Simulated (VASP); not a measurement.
# Pb at 3 levels of theory: results, times and hardware

The system is a crystal of composition Pb. A run at the r²SCAN level (2 atoms, 6×6×6 k mesh) took 2.4 min in VASP, with 1 MPI rank on an Intel Xeon Platinum 8259CL (Cascade Lake). Every run below took under five minutes.

Cell: 2 atoms, space group I4_1/amd, edges of 4.669 Å, angles of 97.4°, 97.4° and 137.8°, 31.88 Å³ per atom. Single points with forces and stress, computed with VASP 6.6.1. Settings: a 6×6×6 k mesh; no spin polarisation.
- PBE (plane waves to 520 eV with PAW (Pb_d)): 16 s with 1 MPI rank on an Intel Xeon 6975P-C (Granite Rapids); no gap, pressure 1.7 GPa
- PBEsol (plane waves to 520 eV with PAW (Pb_d); also fields on a grid): 65 s with 1 MPI rank on an AMD EPYC 7R13 (Zen 3); no gap, pressure −1.0 GPa
- r²SCAN (plane waves to 550 eV with PAW (Pb_d)): 2.4 min with 1 MPI rank on an Intel Xeon Platinum 8259CL (Cascade Lake); no gap, pressure 0.4 GPa

No ratio to PBE is drawn for r²SCAN, since the runs differ in hardware and settings. The time of r²SCAN includes a first step with PBE, which took 22 s.

Each step of the r²SCAN run was launched with `mpirun -np 1 vasp_std > vasp.out`.

Times are wall-clock times, each measured once on a shared host, where other jobs can slow it. The results hold for the settings shown, and need not be converged.
